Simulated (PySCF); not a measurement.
# How long does mPW1PW91 take for C6H10ClN?

C6H10ClN (SMILES CC(C#N)C(C)CCl) has 18 atoms, and is taken here as neutral and with spin multiplicity 1. An NMR calculation at the mPW1PW91/pcSseg-1 level (193 basis functions) needed 26 s in PySCF, on 1 thread of an Arm Neoverse V1. Every run below took under a minute.

Neighbour distances: C–Cl 1.79 Å, C–N 1.14 Å, C–C 1.45 to 1.55 Å, C–H 1.09 to 1.10 Å. NMR calculations, computed with PySCF 2.14.0 (with in-house routines). Settings: pcSseg-1 (193 functions); density fitting. Each run used 1 thread of an Arm Neoverse V1.

| Method | Mean C shielding (ppm) | Mean H shielding (ppm) | HOMO–LUMO gap (eV) | Wall time | Notes |
| --- | --- | --- | --- | --- | --- |
| mPW1PW91 | 136.7 | 29.91 | 8.98 | 26 s |  |
| ωB97X | 140.3 | 29.93 | 13.65 | 38 s | continuum solvent, cyclohexane |

No ratio is drawn from the two times, since the runs differ in settings.

Each time is the wall time of a single run on a shared host, where other jobs can slow it. Results belong to these settings; their convergence is not shown here.
